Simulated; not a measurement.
# The cost of calculations on Hf2H2O5

Hf2H2O5 has 9 atoms, and is taken here with a charge of −1 and with spin multiplicity 2. A run at the PBE0-D4/def2-TZVPD level (304 basis functions) finished in 20 s, on 4 threads of an Arm Neoverse V2. Every run below took under a minute.

Neighbour distances include: Hf–Hf 2.99 Å, Hf–O 1.93 to 2.01 Å, O–O 1.51 Å, Hf–H 1.88 Å. Single points, run with an electronic-structure code. Settings: def2-TZVPD (304 functions); unrestricted; no search from other starts; core potential. Hardware for each run: 4 threads of an Arm Neoverse V2.

| Method | Energy (hartree) | Wall time | Notes |
| --- | --- | --- | --- |
| PBE-D4 | −473.51870 | 9.5 s | started from an earlier run |
| B97M-V | −473.74368 | 38 s | started from an earlier run |
| PBE0-D4 | −473.41538 | 20 s |  |

No ratio to PBE-D4 is drawn for B97M-V or PBE0-D4, because of different settings or a start from an earlier run. The highest filled level lies above zero in at least one run, where the extra charge is then held only by the finite basis.

The PBE0-D4 run was launched with `dft run in.yaml --threads 4 --pin off --events-out ev --progress --plain --max-ram 4787MiB`.

Each time is the wall time of a single run on a host shared with other jobs, which makes it rough. The times of the program are those of a development build of December 2026. The results hold for the settings shown, and need not be converged.
